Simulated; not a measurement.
# AlSi2ClF at 2 levels of theory: results, times and hardware

AlSi2ClF (SMILES [F][Al]([Cl])[Si]#[Si+]) has 5 atoms, and is taken here with a charge of +1 and with spin multiplicity 1. A run at the r²SCAN-D4/def2-SVP level (86 basis functions) took 3.3 s, on 1 thread of an AMD EPYC 7R43 (Zen 3).

Neighbour distances: Al–Cl 2.00 Å, Si–Si 2.23 Å, Al–Si 2.46 Å, Al–F 1.67 Å. Single points, run with an electronic-structure code. Hardware for each run: 1 thread of an AMD EPYC 7R43 (Zen 3).

| Method | Basis | Energy (hartree) | HOMO–LUMO gap (eV) | Wall time | Notes |
| --- | --- | --- | --- | --- | --- |
| r²SCAN-D4 | def2-SVP (86 functions) | −1380.55423 | 0.08 | 3.3 s | no search from other starts |
| HF | STO-3G (41 functions) | −1362.64703 | – | 0.67 s |  |

No cost ratio is given, since the runs differ in settings.

The r²SCAN-D4/def2-SVP run was launched with `dft run input.yaml --threads 1 --pin off --max-ram 2610MiB --events-out events.jsonl --progress --plain --runs-dir runs`.

Times are wall-clock times, each measured once on a shared host, where other jobs can slow it. The times of the program are those of a development build of December 2026. Unless noted, its times include a search for a lower state from other starts. The results hold for the settings shown, and need not be converged.
